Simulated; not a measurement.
Be22Re at 3 levels of theory: results, times and hardware

The system is a periodic cell of composition Be22Re. A relaxation of cell and atoms at the r²SCAN level (46 atoms, 6×6×6 k mesh) needed 59 s, on 8 threads of an Arm Neoverse V2. Every run below took under five minutes.

Starting cell: 46 atoms, space group Fd-3m, edges of 8.128 Å, angles of 60°, 8.25 Å³ per atom. Relaxations of cell and atoms, computed with an electronic-structure code. Settings: a 6×6×6 k mesh; no spin polarisation. Each one ran with 8 threads of an Arm Neoverse V2.

Method      Basis        Relaxed volume (Å³/atom)  Gap (eV)  Wall time
PBE-D3(BJ)  PAW, 420 eV  7.82                      none      46 s
PBEsol      PAW, 420 eV  8.16                      none      39 s
r²SCAN      PAW, 500 eV  8.23                      none      59 s

No ratio to PBE-D3(BJ) is drawn for r²SCAN, since the runs differ in settings.

The r²SCAN run was launched with:
    dft run input.yaml --threads 8 --pin off --max-ram 22528MiB --backend cpu --events-out ev --progress --plain --runs-dir out

Times are wall-clock times, each measured once on a host shared with other jobs, which makes it rough. The program was a development build of December 2026, and later builds may differ in speed. Results belong to these settings; their convergence is not shown here.
